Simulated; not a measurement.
# Timings for YGa47N48: PBEsol and HSE06

The system is a supercell of composition YGa47N48. A run at the HSE06 level (96 atoms, 1×1×1 shifted k mesh) needed 58 s, on one NVIDIA GB300 GPU and 8 threads of an Arm Neoverse V2.

Cell: 96 atoms, edges of 9.548, 11.025 and 10.371 Å, angles of 90°, 11.37 Å³ per atom. Single point with forces, populations and analysis of states, run with an electronic-structure code. Settings: plane waves to 420 eV with PAW; a 1×1×1 shifted k mesh; no spin polarisation; symmetry off. HSE06 took 58 s on one NVIDIA GB300 GPU and 8 threads of an Arm Neoverse V2. Result: gap 4.39 eV, largest force 0.065 eV/Å.

Starting cell: 96 atoms, edges of 9.548, 11.025 and 10.371 Å, angles of 90°, 11.37 Å³ per atom. Its atoms' positions may differ from those above. Relaxation of the atoms, computed with an electronic-structure code. Further output: populations. Settings: plane waves to 420 eV with PAW; a 1×1×1 shifted k mesh; no spin polarisation; symmetry off. PBEsol took 9.7 s on one NVIDIA GB300 GPU and 8 threads of an Arm Neoverse V2. Result: gap 3.05 eV.

Each time is the wall time of a single run on a shared host, where other jobs can slow it. Other jobs may have used the GPU too. The program was a development build of December 2026, and later builds may differ in speed. Gaps lie between the cell's highest filled and lowest empty level on the k mesh. Results belong to these settings; their convergence is not shown here.
